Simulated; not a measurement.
# C2H5BBrF: results and run times by method

C2H5BBrF (SMILES CCB(F)Br) has 10 atoms, and is taken here as neutral and with spin multiplicity 1. A run at the CCSD(T)/def2-TZVPP level (242 basis functions) needed 2.7 min, on 4 threads of an Arm Neoverse V2. Every run below took under five minutes.

Neighbour distances include: B–Br 1.93 Å, B–F 1.32 Å, C–C 1.52 Å, B–C 1.56 Å. Single points, computed with an electronic-structure code. Each one ran with 4 threads of an Arm Neoverse V2.

| Method | Basis | Energy (hartree) | Correlation energy (hartree) | HOMO–LUMO gap (eV) | Dipole (D) | Wall time | Notes |
| --- | --- | --- | --- | --- | --- | --- | --- |
| LDA | def2-TZVPP (242 functions) | −2773.03382 | – | 5.37 | – | 1.0 s |  |
| revPBE-D4 | def2-TZVPP (242 functions) | −2777.99171 | – | 5.54 | – | 1.6 s |  |
| B97M-V | def2-TZVPP (242 functions) | −2777.77885 | – | 6.33 | – | 8.5 s |  |
| r²SCAN-D4 | def2-TZVPP (242 functions) | −2778.14106 | – | 6.17 | 1.78 | 4.0 s | also forces |
| CAM-B3LYP-D4 | def2-TZVPP (242 functions) | −2778.30763 | – | 10.29 | – | 3.0 s |  |
| HSE06-D4 | def2-TZVPP (242 functions) | −2777.73372 | – | 7.01 | – | 2.6 s |  |
| PBE0-D4 | def2-TZVPP (242 functions) | −2777.74048 | – | 7.80 | – | 2.4 s |  |
| PBE-QIDH | def2-TZVPP (242 functions) | −2777.40170 | – | – | – | 4.3 s | 13 frozen orbitals |
| MP2 | def2-QZVPP (467 functions) | −2776.77952 | −1.33980 | – | – | 18 s | 13 frozen orbitals |
| RPA@PBE | def2-TZVPP (242 functions) | −2776.85502 | −1.53001 | – | – | 4.2 s | 13 frozen orbitals |
| CCSD(T) | def2-TZVPP (242 functions) | −2776.41888 | −1.03756 | – | – | 2.7 min | 13 frozen orbitals |

At the same numerical settings on the same kind of machine, PBE-QIDH/def2-TZVPP took about 4.3 times as long as LDA/def2-TZVPP, RPA@PBE/def2-TZVPP about 4.2 times and CCSD(T)/def2-TZVPP about 160 times. No ratio to LDA/def2-TZVPP is drawn for r²SCAN-D4/def2-TZVPP or MP2/def2-QZVPP, since the runs differ in settings.

The CCSD(T)/def2-TZVPP run was launched with `dft run in.yaml --threads 4 --pin off --events-out ev --progress --plain --max-ram 10444MiB`.

Times are wall-clock times, each measured once on a host shared with other jobs, which makes it rough. The program was a development build of December 2026, and later builds may differ in speed. Unless noted, its times include a search for a lower state from other starts. The results hold for the settings shown, and need not be converged.
